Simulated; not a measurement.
# The cost of calculations on VGa15As16

The system is a supercell of composition VGa15As16 with a charge of +1 per cell. A run at the HSE06 level (32 atoms, 1×1×1 shifted k mesh) took 19 min, on 8 threads of an Arm Neoverse V1, building on an earlier run.

Cell: 32 atoms, edges of 9.812 Å, angles of 109.5°, 22.72 Å³ per atom. Single points with forces, run with an electronic-structure code. Settings: a 1×1×1 shifted k mesh; spin-polarised; total moment held. Hardware for each run: 8 threads of an Arm Neoverse V1.

| Method | Basis | Gap (eV) | Largest force (eV/Å) | Net moment (μB) | Wall time | Notes |
| --- | --- | --- | --- | --- | --- | --- |
| PBE | PAW (an earlier set), 550 eV | 0.09 | 0.014 | 1.00 | 43 s |  |
| r²SCAN | PAW (an earlier set), 500 eV | 0.32 | 0.210 | 1.00 | 61 s |  |
| HSE06 | PAW (an earlier set), 420 eV | – | 0.240 | – | 19 min | started from an earlier run; also populations, field gradients and analysis of states |

No ratio to PBE is drawn for r²SCAN or HSE06, since the runs differ in settings. At one k point in this cell, the results of HSE06 may be off.

The HSE06 run was launched with `dft run input.yaml --threads 8 --pin off --max-ram 19783MiB --backend cpu --events-out ev --progress --plain --runs-dir out`.

Times are wall-clock times, each measured once on a shared host, where other jobs can slow it. The times of the program are those of a development build of December 2026. With spin, its times can include a search for a lower state. Gaps lie between the cell's highest filled and lowest empty level on the k mesh. The 1×1×1 mesh is coarse, and a denser one would cost more. Some runs may not have reached the lowest state. Results belong to these settings; their convergence is not shown here.
